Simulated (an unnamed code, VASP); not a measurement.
# Cs2Pt3Se4: results and run times by method

The system is a crystal of composition Cs2Pt3Se4. A run at the HSE06 level (9 atoms, 2×2×2 k mesh) finished in 16 min in VASP, with 1 MPI rank on an Intel Xeon Platinum 8375C (Ice Lake).

Starting cell: 9 atoms, space group Fmmm, edges of 6.565, 6.565 and 7.639 Å, angles of 102.7°, 102.7° and 119.3°, 28.73 Å³ per atom. Relaxation of cell and atoms, run with the unnamed code. Settings: plane waves to 500 eV with PAW; a 4×4×4 k mesh; no spin polarisation; r²SCAN+rVV10. Result: relaxed volume 28.47 Å³/atom, gap 1.49 eV.

Another cell: 9 atoms, space group Fmmm, edges of 6.487, 6.487 and 7.736 Å, angles of 77.5°, 77.5° and 119.1°, 28.62 Å³ per atom. Single point with forces and stress, run with VASP 6.6.1. Settings: plane waves to 400 eV with PAW (Cs_sv, Pt, Se); a 2×2×2 k mesh; no spin polarisation. HSE06 (PRECFOCK = Fast) took 16 min with 1 MPI rank on an Intel Xeon Platinum 8375C (Ice Lake). Result: gap 2.25 eV, pressure −0.2 GPa, largest force 0.868 eV/Å.

The forces show that the atoms are well away from equilibrium. The time of HSE06 includes a first step with PBE, which took 70 s.

Each step of the HSE06 run was launched with `mpirun -np 1 vasp_std > vasp.out`.

Each time is the wall time of a single run on a shared host, where other jobs can slow it. Gaps are read on the k mesh, which can miss the band edges. Results belong to these settings; their convergence is not shown here.
